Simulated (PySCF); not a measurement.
Si3NH4OF3: results and run times by method

Si3NH4OF3 (SMILES F[Si](F)(F)O[Si]N[SiH3]) has 12 atoms, and is taken here as neutral and with spin multiplicity 1. An NMR calculation at the PBE0/pcSseg-1 level (177 basis functions) took 43 s in PySCF, on 1 thread of an Arm Neoverse N1. Every run below took under a minute.

Neighbour distances include: Si–F 1.58 Å, Si–O 1.57 to 1.66 Å, Si–N 1.72 to 1.76 Å, Si–H 1.46 to 1.47 Å. NMR calculations, run with PySCF 2.14.0 (with in-house routines). Settings: density fitting. Hardware for each run: 1 thread of an Arm Neoverse N1.

Method  Basis                     Mean H shielding (ppm)  HOMO–LUMO gap (eV)  Wall time  Notes
BLYP    def2-SVP (144 functions)  27.24                   3.75                36 s
PBE0    pcSseg-1 (177 functions)  27.07                   5.64                43 s       also field gradients

No cost ratio is given, since the runs differ in settings.

Times are wall-clock times, each measured once on a host shared with other jobs, which makes it rough. The results hold for the settings shown, and need not be converged.
